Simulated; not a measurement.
# How long does CCSD(T) take for SnNHOF?

SnNHOF (SMILES N=[O+][Sn][F]) has 5 atoms, and is taken here with a charge of +1 and with spin multiplicity 1. A run at the CCSD(T)/def2-TZVPP level (157 basis functions) finished in 88 s, on 1 thread of an Arm Neoverse V2. Every run below took under five minutes.

Neighbour distances: Sn–F 1.95 Å, Sn–O 2.44 Å, N–O 1.20 Å, N–H 1.06 Å. Single points, run with an electronic-structure code. Settings: core potential. Hardware for each run: 1 thread of an Arm Neoverse V2.
- PBE0 (def2-TZVPD, 182 functions; also forces): 7.2 s; energy −444.27506 hartree, HOMO–LUMO gap 4.06 eV
- CCSD(T) (def2-TZVPP, 157 functions; 7 frozen orbitals): 88 s; energy −443.48455 hartree, correlation energy −0.99857 hartree

No ratio is drawn from the two times, since the runs differ in settings.

Another geometry was used too. Neighbour distances: Sn–F 2.03 Å, Sn–O 2.46 Å, N–O 1.20 Å, N–H 1.06 Å. Single point, run with an electronic-structure code. Settings: def2-SVP (73 functions); no search from other starts; core potential. r²SCAN-D4 took 1.6 s on 1 thread of an Arm Neoverse V2. Result: energy −444.17073 hartree.

The CCSD(T)/def2-TZVPP run was launched with `dft run input.yaml --threads 1 --pin off --max-ram 2610MiB --events-out events.jsonl --progress --plain --runs-dir runs`.

Times are wall-clock times, each measured once on a shared host, where other jobs can slow it. The program was a development build of December 2026, and later builds may differ in speed. Unless noted, its times include a search for a lower state from other starts. Results belong to these settings; their convergence is not shown here.
